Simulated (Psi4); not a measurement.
What HF and MP2 cost for SiNH2F2

SiNH2F2 (SMILES N[Si-](F)F) has 6 atoms, and is taken here with a charge of −1 and with spin multiplicity 3, which need not be its ground state. A run at the MP2/6-311+G** level (108 basis functions) took 15 s in Psi4, on 1 thread of an Intel Xeon Platinum 8259CL (Cascade Lake). Every run below took under five minutes.

Neighbour distances: Si–F 1.70 to 1.71 Å, Si–N 1.81 Å, N–H 1.01 Å. Single points, computed with Psi4 1.11. Settings: unrestricted.

Method     Basis                      Energy (hartree)  Correlation energy (hartree)  Wall time  Hardware                                                Notes
HF         6-311+G** (108 functions)  −543.53839        –                             14 s       1 thread, Intel Xeon Platinum 8259CL (Cascade Lake)     also forces
B3LYP      6-31G* (68 functions)      −545.11410        –                             15 s       1 thread, Intel Xeon 6975P-C (Granite Rapids)           Cartesian functions; also forces
CAM-B3LYP  6-311+G** (108 functions)  −545.21057        –                             2.8 min    1 thread, Intel Xeon at 2.5 GHz (Skylake/Cascade Lake)  also forces
HSE06      6-311+G** (108 functions)  −544.94034        –                             53 s       1 thread, Intel Xeon 6975P-C (Granite Rapids)           also forces
MP2        6-311+G** (108 functions)  −544.22972        −0.69134                      15 s       1 thread, Intel Xeon Platinum 8259CL (Cascade Lake)     8 frozen orbitals

No ratio to HF/6-311+G** is drawn for the higher levels, since the runs differ in hardware or settings. The highest filled level lies above zero in at least one run, where the extra charge is then held only by the finite basis.

The MP2/6-311+G** run was launched with:
    psi4 -n 1 f2h2nsi.inp f2h2nsi.out

Times are wall-clock times, each measured once on a host shared with other jobs, which makes it rough. The results hold for the settings shown, and need not be converged.
